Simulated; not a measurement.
# Ga35BN36: results and run times by method

The system is a supercell of composition Ga35BN36 with a charge of +1 per cell. A run at the HSE06 level (72 atoms, 1×1×1 shifted k mesh) needed 97 s, on one NVIDIA H100 GPU and 4 threads of an AMD EPYC 7R13 (Zen 3), building on an earlier run. Every run below took under five minutes.

Cell: 72 atoms, edges of 9.656, 9.656 and 10.487 Å, angles of 90°, 90° and 120°, 11.76 Å³ per atom. Single points with forces, computed with an electronic-structure code. Settings: spin-polarised; total moment held. Hardware for each run: one NVIDIA H100 GPU and 4 threads of an AMD EPYC 7R13 (Zen 3).
- PBE (plane waves to 420 eV with PAW (an earlier set); 2×2×2 shifted mesh; started from an earlier run; also populations, field gradients and analysis of states): 39 s; no gap, largest force 0.142 eV/Å, net moment 1.00 μB
- r²SCAN (plane waves to 500 eV with PAW (an earlier set); 2×2×2 shifted mesh): 20 s; no gap, largest force 0.351 eV/Å, net moment 1.00 μB
- HSE06 (plane waves to 420 eV with PAW (an earlier set); 1×1×1 shifted mesh; started from an earlier run; also populations, field gradients and analysis of states): 97 s; gap 0.35 eV, largest force 0.218 eV/Å, net moment 1.00 μB

No ratio to PBE is drawn for r²SCAN or HSE06, since the runs differ in settings. At one k point in this cell, the results of HSE06 may be off.

Each time is the wall time of a single run on a shared host, where other jobs can slow it. Other jobs may have used the GPU too. The program was a development build of December 2026, and later builds may differ in speed. With spin, its times can include a search for a lower state. Gaps lie between the cell's highest filled and lowest empty level on the k mesh. The 1×1×1 mesh is coarse, and a denser one would cost more. The results hold for the settings shown, and need not be converged.
